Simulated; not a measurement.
# Timings for C3H8FGaO: r²SCAN, CCSD(T) and more

C3H8FGaO (SMILES CO[CH2][Ga]([CH3])[F]) has 14 atoms, and is taken here as neutral and with spin multiplicity 1. A run at the CCSD(T)/def2-SVP level (142 basis functions) needed 25 s, on 2 threads of an Intel Xeon 6975P-C (Granite Rapids). Every run below took under a minute.

Neighbour distances: Ga–F 1.77 Å, Ga–C 1.95 to 1.99 Å, C–O 1.39 to 1.40 Å, C–H 1.10 to 1.11 Å. Single points, computed with an electronic-structure code. Hardware for each run: 2 threads of an Intel Xeon 6975P-C (Granite Rapids).
- MP2 (def2-TZVPP, 315 functions; 14 frozen orbitals): 10 s; energy −2217.20076 hartree, correlation energy −1.24421 hartree
- CCSD(T) (def2-SVP, 142 functions; 14 frozen orbitals): 25 s; energy −2216.44167 hartree, correlation energy −1.08291 hartree

No cost ratio is given, since the runs differ in settings.

Another geometry was used too. Neighbour distances: Ga–F 1.77 Å, Ga–C 2.06 to 2.12 Å, C–O 1.39 to 1.40 Å, C–H 1.09 to 1.11 Å. Single point, run with an electronic-structure code. Settings: def2-SVP (142 functions); no search from other starts. r²SCAN-D4 took 2.1 s on 2 threads of an Intel Xeon 6975P-C (Granite Rapids). Result: energy −2218.43958 hartree, HOMO–LUMO gap 4.24 eV.

The CCSD(T)/def2-SVP run was launched with `dft run input.yaml --threads 2 --pin off --max-ram 5220MiB --events-out events.jsonl --progress --plain --runs-dir runs`.

Each time is the wall time of a single run on a host shared with other jobs, which makes it rough. The times of the program are those of a development build of December 2026. Unless noted, its times include a search for a lower state from other starts. The results hold for the settings shown, and need not be converged.
